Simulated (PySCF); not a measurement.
# C5H9S: results and run times by method

C5H9S (SMILES C[S+](C)C1C=C1) has 15 atoms, and is taken here with a charge of +1 and with spin multiplicity 1. A run at the B3LYP-D3(BJ)/def2-TZVP level (246 basis functions) needed 17 s in PySCF, on 1 thread of an Arm Neoverse V2. Every run below took under a minute.

Neighbour distances: C–S 1.80 to 1.84 Å, C–C 1.30 to 1.48 Å, C–H 1.09 to 1.10 Å. Single points, run with PySCF 2.14.0 (with in-house routines). Settings: density fitting. Hardware for each run: 1 thread of an Arm Neoverse V2.

| Method | Basis | Energy (hartree) | HOMO–LUMO gap (eV) | Wall time | Notes |
| --- | --- | --- | --- | --- | --- |
| B3LYP-D3(BJ) | def2-TZVP (246 functions) | −593.92289 | 6.85 | 17 s |  |
| TPSSh-D3(BJ) | 6-311++G(2d,2p) (260 functions) | −594.00314 | 6.19 | 45 s | continuum solvent, acetonitrile |
| ωB97X-D3(BJ) | ma-def2-TZVP (270 functions) | −594.08044 | 11.68 | 23 s | continuum solvent, dichloromethane |

No ratio to B3LYP-D3(BJ)/def2-TZVP is drawn for TPSSh-D3(BJ)/6-311++G(2d,2p) or ωB97X-D3(BJ)/ma-def2-TZVP, since the runs differ in settings.

Each time is the wall time of a single run on a shared host, where other jobs can slow it. Results belong to these settings; their convergence is not shown here.
